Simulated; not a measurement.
InGeH3F2 at 2 levels of theory: results, times and hardware

InGeH3F2 (SMILES [F][Ge+]([F])[InH3-]) has 7 atoms, and is taken here as neutral and with spin multiplicity 1. A run at the r²SCAN-D4/def2-SVP level (101 basis functions) finished in 3.3 s, on 1 thread of an Intel Xeon Platinum 8259CL (Cascade Lake).

Neighbour distances: In–Ge 2.99 Å, Ge–F 1.80 Å, In–H 1.72 to 1.73 Å. Single points, run with an electronic-structure code. Hardware for each run: 1 thread of an Intel Xeon Platinum 8259CL (Cascade Lake).

Method     Basis                     Energy (hartree)  HOMO–LUMO gap (eV)  Wall time  Notes
r²SCAN-D4  def2-SVP (101 functions)  −2468.19754       3.00                3.3 s      no search from other starts; core potential
HF         STO-3G (58 functions)     −7932.40264       –                   1.4 s

No cost ratio is given, since the runs differ in settings.

The r²SCAN-D4/def2-SVP run was launched with:
    dft run input.yaml --threads 1 --pin off --max-ram 2610MiB --events-out events.jsonl --progress --plain --runs-dir runs

Each time is the wall time of a single run on a host shared with other jobs, which makes it rough. The program was a development build of December 2026, and later builds may differ in speed. Unless noted, its times include a search for a lower state from other starts. Results belong to these settings; their convergence is not shown here.
